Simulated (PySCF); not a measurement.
# The cost of calculations on C4H12GeSi

C4H12GeSi (SMILES C=C[CH2][GeH2][CH2][SiH3]) has 18 atoms, and is taken here as neutral and with spin multiplicity 1. A TDDFT calculation at the PBE0/def2-SVPD level (238 basis functions) needed 54 s in PySCF, on 1 thread of an Arm Neoverse V1. Every run below took under a minute.

Neighbour distances include: Ge–C 1.97 to 1.99 Å, Si–C 1.90 Å, C–C 1.32 to 1.49 Å, Ge–H 1.51 Å. TDDFT calculations with polarisability, run with PySCF 2.14.0 (with in-house routines). Settings: def2-SVPD (238 functions); density fitting. Each one ran with 1 thread of an Arm Neoverse V1.

| Method | Lowest singlet excitation (eV) | HOMO–LUMO gap (eV) | Wall time | Notes |
| --- | --- | --- | --- | --- |
| OLYP | 5.50 | 5.16 | 47 s | 1 singlet |
| PBE0 | 6.40 | 7.13 | 54 s | 6 singlets and 2 triplets; also fields on a grid |

No cost ratio is given, since the runs differ in settings.

Each time is the wall time of a single run on a host shared with other jobs, which makes it rough. Results belong to these settings; their convergence is not shown here.
